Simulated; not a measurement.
# What r²SCAN and CCSD(T) cost for C2H3AlBF

C2H3AlBF (SMILES [F][AlH][C]1=CB1) has 8 atoms, and is taken here as neutral and with spin multiplicity 1. A run at the CCSD(T)/def2-SVP level (89 basis functions) took 11 s, on 1 thread of an Intel Xeon at 2.5 GHz (Skylake/Cascade Lake).

Neighbour distances include: Al–F 1.67 Å, Al–C 1.92 Å, C–C 1.37 Å, B–C 1.46 to 1.51 Å. Single points, run with an electronic-structure code. Each one ran with 1 thread of an Intel Xeon at 2.5 GHz (Skylake/Cascade Lake).
- PBE0 (def2-TZVPD, 221 functions; also forces): 20 s; energy −444.89868 hartree, HOMO–LUMO gap 6.28 eV, dipole 1.65 D
- MP2 (def2-TZVPP, 208 functions; 9 frozen orbitals): 13 s; energy −444.35780 hartree, correlation energy −0.71772 hartree
- CCSD(T) (def2-SVP, 89 functions; 9 frozen orbitals): 11 s; energy −443.93788 hartree, correlation energy −0.62223 hartree

No ratio to PBE0/def2-TZVPD is drawn for MP2/def2-TZVPP or CCSD(T)/def2-SVP, since the runs differ in settings.

Another geometry was used too. Neighbour distances include: Al–F 1.65 Å, Al–C 1.96 Å, C–C 1.37 Å, B–C 1.47 to 1.52 Å. Single point, run with an electronic-structure code. Settings: def2-SVP (89 functions); no search from other starts. r²SCAN-D4 took 4.5 s on 1 thread of an Intel Xeon at 2.5 GHz (Skylake/Cascade Lake). Result: energy −444.77908 hartree.

The CCSD(T)/def2-SVP run was launched with `dft run input.yaml --threads 1 --pin off --max-ram 2610MiB --events-out events.jsonl --progress --plain --runs-dir runs`.

Times are wall-clock times, each measured once on a shared host, where other jobs can slow it. The times of the program are those of a development build of December 2026. Unless noted, its times include a search for a lower state from other starts. Results belong to these settings; their convergence is not shown here.
